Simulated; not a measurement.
# MnS2: results and run times by method

The system is a crystal of composition MnS2. A relaxation of cell and atoms at the r²SCAN level (3 atoms, 18×18×18 k mesh) finished in 14 min, on 1 thread of an Arm Neoverse V1.

Starting cell: 3 atoms, space group R-3m, edges of 6.811 Å, angles of 28.6°, 21.30 Å³ per atom. Relaxations of cell and atoms, run with an electronic-structure code. Further output: populations. Settings: an 18×18×18 k mesh; spin-polarised. Each run used 1 thread of an Arm Neoverse V1.
- PBE (plane waves to 420 eV with PAW): 10 min; relaxed volume 22.35 Å³/atom, no gap, net moment 2.97 μB
- r²SCAN (plane waves to 500 eV with PAW): 14 min; relaxed volume 21.36 Å³/atom, gap 0.59 eV, net moment 3.00 μB

No ratio is drawn from the two times, since the runs differ in settings.

The r²SCAN run was launched with `dft run input.yaml --threads 1 --pin off --max-ram 2560MiB --backend cpu --events-out ev --progress --plain --runs-dir out`.

Times are wall-clock times, each measured once on a host shared with other jobs, which makes it rough. The times of the program are those of a development build of December 2026. With spin, its times can include a search for a lower state. Gaps are read on the k mesh, which can miss the band edges. Some runs may not have reached the lowest state. The results hold for the settings shown, and need not be converged.
